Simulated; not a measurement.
# ZnGeNH2Cl at 2 levels of theory: results, times and hardware

ZnGeNH2Cl has 6 atoms, and is taken here as neutral and with spin multiplicity 3, which need not be its ground state. A run at the PBE0/def2-TZVPD level (206 basis functions) needed 14 s, on 2 threads of an Intel Xeon 6975P-C (Granite Rapids). Every run below took under a minute.

Neighbour distances include: Ge–Cl 2.36 Å, Zn–Cl 2.64 Å, Ge–N 1.79 Å, Zn–N 1.91 Å. Single point, computed with an electronic-structure code. Settings: def2-TZVPD (206 functions); unrestricted. PBE0 took 14 s on 2 threads of an Intel Xeon 6975P-C (Granite Rapids). Result: energy −4371.82312 hartree.

Another geometry was used too. Neighbour distances include: Ge–Cl 2.30 Å, Zn–Cl 2.39 Å, Ge–N 1.76 Å, Zn–N 1.92 Å. Single point, run with an electronic-structure code. Settings: def2-SVP (105 functions); unrestricted; no search from other starts. r²SCAN-D4 took 2.1 s on 2 threads of an Intel Xeon 6975P-C (Granite Rapids). Result: energy −4371.72896 hartree.

The PBE0/def2-TZVPD run was launched with `dft run input.yaml --threads 2 --pin off --max-ram 4350MiB --events-out events.jsonl --progress --plain --runs-dir runs`.

Times are wall-clock times, each measured once on a host shared with other jobs, which makes it rough. The times of the program are those of a development build of December 2026. Unless noted, its times include a search for a lower state from other starts. The results hold for the settings shown, and need not be converged.
